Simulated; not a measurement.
# SrSi47O95: results and run times by method

The system is a supercell of composition SrSi47O95 with a charge of −1 per cell. A run at the HSE06 level (143 atoms, 1×1×1 k mesh) needed 15 min, on 8 threads of an AMD EPYC 7R43 (Zen 3), building on an earlier run.

Cell: 143 atoms, edges of 11.362, 14.372 and 14.189 Å, angles of 90°, 90° and 108.4°, 15.37 Å³ per atom. Single points with forces, run with an electronic-structure code. Settings: a 1×1×1 k mesh; spin-polarised; total moment held. Each run used 8 threads of an AMD EPYC 7R43 (Zen 3).
- PBE (plane waves to 420 eV with PAW (an earlier set); started from an earlier run): 24 s; gap 1.87 eV, largest force 0.014 eV/Å, net moment 1.00 μB
- r²SCAN (plane waves to 500 eV with PAW (an earlier set)): 94 s; gap 2.79 eV, largest force 0.594 eV/Å, net moment 1.00 μB
- HSE06 (plane waves to 420 eV with PAW (an earlier set); started from an earlier run; also populations, field gradients and analysis of states): 15 min; gap 3.32 eV, largest force 0.726 eV/Å, net moment 1.00 μB

No ratio to PBE is drawn for r²SCAN or HSE06, since the runs differ in settings. The gap is 1.45 eV wider with HSE06 than with PBE.

The HSE06 run was launched with `dft run input.yaml --threads 8 --pin off --max-ram 19783MiB --backend cpu --events-out ev --progress --plain --runs-dir out`.

Each time is the wall time of a single run on a host shared with other jobs, which makes it rough. The times of the program are those of a development build of December 2026. With spin, its times can include a search for a lower state. Gaps lie between the cell's highest filled and lowest empty level on the k mesh. Results belong to these settings; their convergence is not shown here.
